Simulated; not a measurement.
# What r²SCAN and r²SCANh cost for BH2Cl2F

BH2Cl2F has 6 atoms, and is taken here as neutral and with spin multiplicity 1. A geometry optimisation at the r²SCANh-D4/def2-SVP level (74 basis functions) finished in 26 s, on 2 threads of an Intel Xeon Platinum 8259CL (Cascade Lake). Every run below took under a minute.

Neighbour distances at the start: B–Cl 1.75 Å, B–F 1.31 Å, Cl–H 1.33 Å, B–H 1.20 Å. No bond of normal length joins BHClF and HCl, which come within 1.87 Å. Geometry optimisation, computed with an electronic-structure code. Settings: def2-SVP (74 functions). r²SCANh-D4 took 26 s on 2 threads of an Intel Xeon Platinum 8259CL (Cascade Lake). Result: energy −1045.87674 hartree, dipole 2.18 D.

Neighbour distances at the start: B–Cl 1.75 Å, B–F 1.33 Å, Cl–H 1.34 Å, B–H 1.20 Å. No bond of normal length joins BHClF and HCl, which come within 1.86 Å. Geometry optimisation, run with an electronic-structure code. Settings: cc-pVDZ (74 functions). r²SCAN took 21 s on 2 threads of an Arm Neoverse V2. Result: energy −1046.27842 hartree, dipole 2.20 D.

The r²SCANh-D4/def2-SVP run was launched with `dft run input.yaml --threads 2 --pin off --max-ram 3072MiB --backend cpu --events-out ev --progress --plain --runs-dir out`.

Times are wall-clock times, each measured once on a shared host, where other jobs can slow it. The program was a development build of December 2026, and later builds may differ in speed. Unless noted, its times include a search for a lower state from other starts. Results belong to these settings; their convergence is not shown here.
